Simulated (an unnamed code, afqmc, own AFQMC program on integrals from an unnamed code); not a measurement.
# CH10N2OSiTi at 10 levels of theory: results, times and hardware

CH10N2OSiTi has 16 atoms, and is taken here as neutral and with spin multiplicity 1. A run at the CCSD(T)/def2-TZVPP level (370 basis functions) needed 20 s in the unnamed code, on one NVIDIA H100 GPU and 1 thread of an AMD EPYC 7R13 (Zen 3).

Neighbour distances include: Ti–O 1.79 Å, Ti–N 1.86 to 1.87 Å, Ti–C 2.08 Å, Si–O 1.66 Å. Single points, computed with the unnamed code. Each one ran with one NVIDIA H100 GPU and 1 thread of an AMD EPYC 7R13 (Zen 3).

| Method | Basis | Energy (hartree) | Correlation energy (hartree) | Wall time | Notes |
| --- | --- | --- | --- | --- | --- |
| PBE | def2-TZVP (266 functions) | −1367.43533 | – | 5.5 s | unrestricted |
| r²SCAN | def2-TZVP (266 functions) | −1367.90497 | – | 6.0 s | unrestricted |
| HF | def2-SVP (155 functions) | −1364.54444 | – | 4.2 s | unrestricted |
| B3LYP | def2-TZVP (266 functions) | −1368.12844 | – | 5.5 s | unrestricted |
| PBE0 | def2-TZVP (266 functions) | −1367.48168 | – | 8.0 s | unrestricted |
| ωB97M-V | def2-TZVP (266 functions) | −1367.88372 | – | 13 s | unrestricted |
| B2PLYP | def2-TZVP (266 functions) | −1367.51788 | – | 11 s | 18 frozen orbitals; unrestricted |
| MP2 | def2-QZVPP (691 functions) | −1366.30742 | −1.22178 | 9.5 s | 18 frozen orbitals |
| CCSD(T) | def2-TZVPP (370 functions) | −1366.29073 | −1.24091 | 20 s | 18 frozen orbitals |

No ratio to PBE/def2-TZVP is drawn for the higher levels, because of different settings or searches for a lower state.

The geometry is the same as above. Single point, computed with afqmc (an in-house AFQMC program). Settings: def2-SVP (155 functions); 38 correlated electrons; integrals made beforehand; AFQMC/CISD (phaseless, with the CISD trial state; statistical error 1.06 millihartree). Result: energy −1365.56159 hartree.

The CCSD(T)/def2-TZVPP run was launched with `dft run in.yaml --threads 1 --pin off --events-out ev --progress --plain --max-ram 15360MiB --backend cuda --devices 0, --max-vram 18GiB`.

Each time is the wall time of a single run on a shared host, where other jobs can slow it. Other jobs may have used the GPU too. The unnamed code was a development build of December 2026, and later builds may differ in speed. Unless noted, its times include a search for a lower state from other starts. Results belong to these settings; their convergence is not shown here.
